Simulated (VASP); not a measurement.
# How long does r²SCAN take for Y?

The system is a crystal of composition Y. A relaxation of cell and atoms at the r²SCAN level (3 atoms, 9×9×12 k mesh) took 41 min in VASP, with 1 MPI rank on an Intel Xeon.

Starting cell: 3 atoms, space group P6/mmm, edges of 5.642, 5.642 and 3.533 Å, angles of 90°, 90° and 120°, 32.46 Å³ per atom. Relaxations of cell and atoms, computed with VASP 6.6.1. Settings: a 9×9×12 k mesh; no spin polarisation.

| Method | Basis | Relaxed volume (Å³/atom) | Gap (eV) | Wall time | Hardware |
| --- | --- | --- | --- | --- | --- |
| PBE-D3(BJ) | PAW (Y_sv), 500 eV | 30.92 | none | 15 min | 1 MPI rank, Intel Xeon Platinum 8488C (Sapphire Rapids) |
| PBEsol | PAW (Y_sv), 500 eV | 30.73 | none | 13 min | 1 MPI rank, AMD EPYC (Zen 5) |
| r²SCAN | PAW (Y_sv), 550 eV | 33.12 | none | 41 min | 1 MPI rank, Intel Xeon |

No ratio to PBE-D3(BJ) is drawn for r²SCAN, since the runs differ in hardware and settings. The time of r²SCAN includes a first relaxation with PBE, which took 4.0 min.

Each step of the r²SCAN run was launched with `mpirun -np 1 vasp_std > vasp.out`.

Each time is the wall time of a single run on a host shared with other jobs, which makes it rough. The results hold for the settings shown, and need not be converged.
